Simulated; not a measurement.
MoMnAs2: results and run times by method

The system is a crystal of composition MoMnAs2. A run at the r²SCAN level (8 atoms, 10×6×6 k mesh) needed 18 min, on 2 threads of an Arm Neoverse N1.

Cell: 8 atoms, space group Pmn2_1, edges of 3.397, 5.884 and 6.412 Å, angles of 90°, 16.02 Å³ per atom. Single points with forces, stress, Bader charges, populations and fields on a grid, computed with an electronic-structure code. Settings: plane waves to 500 eV with PAW; a 10×6×6 k mesh; spin-polarised. Each run used 2 threads of an Arm Neoverse N1.

Method  Gap (eV)  Pressure (GPa)  Largest force (eV/Å)  Net moment (μB)  Wall time
PBE     none      −0.8            0.071                 5.86             8.6 min
r²SCAN  none      0.3             0.219                 6.09             18 min

No cost ratio is given, since the runs differ in settings.

The r²SCAN run was launched with:
    dft run input.yaml --threads 2 --pin off --max-ram 4096MiB --backend cpu --events-out ev --progress --plain --runs-dir out

Each time is the wall time of a single run on a host shared with other jobs, which makes it rough. The times of the program are those of a development build of December 2026. With spin, its times can include a search for a lower state. The results hold for the settings shown, and need not be converged.
